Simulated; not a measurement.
# C3H6GeO2: results and run times by method

C3H6GeO2 (SMILES C=[CH][GeH2][C](=O)O) has 12 atoms, and is taken here as neutral and with spin multiplicity 1. A run at the CCSD(T)/def2-SVP level (132 basis functions) needed 25 s, on 4 threads of an Arm Neoverse V1. Every run below took under a minute.

Neighbour distances include: Ge–C 1.94 to 2.01 Å, C–O 1.20 to 1.35 Å, C–C 1.34 Å, Ge–H 1.54 Å. Single points, computed with an electronic-structure code. Each one ran with 4 threads of an Arm Neoverse V1.

| Method | Basis | Energy (hartree) | Correlation energy (hartree) | HOMO–LUMO gap (eV) | Dipole (D) | Wall time | Notes |
| --- | --- | --- | --- | --- | --- | --- | --- |
| PBE0 | def2-SVPD (192 functions) | −2344.35529 | – | 6.86 | 2.07 | 5.4 s | also forces |
| MP2 | def2-TZVPP (287 functions) | −2343.48444 | −1.20222 | – | – | 7.2 s | 14 frozen orbitals |
| CCSD(T) | def2-SVP (132 functions) | −2342.75920 | −1.05830 | – | – | 25 s | 14 frozen orbitals |

No ratio to PBE0/def2-SVPD is drawn for MP2/def2-TZVPP or CCSD(T)/def2-SVP, since the runs differ in settings.

Another geometry was used too. Neighbour distances include: Ge–C 1.95 to 1.99 Å, C–O 1.20 to 1.33 Å, C–C 1.32 Å, Ge–H 1.50 Å. Single point, run with an electronic-structure code. Settings: def2-SVP (132 functions); no search from other starts. r²SCAN-D4 took 1.8 s on 4 threads of an Arm Neoverse V1. Result: energy −2344.74351 hartree.

The CCSD(T)/def2-SVP run was launched with `dft run input.yaml --threads 4 --pin off --max-ram 7830MiB --events-out events.jsonl --progress --plain --runs-dir runs`.

Times are wall-clock times, each measured once on a host shared with other jobs, which makes it rough. The program was a development build of December 2026, and later builds may differ in speed. Unless noted, its times include a search for a lower state from other starts. Results belong to these settings; their convergence is not shown here.
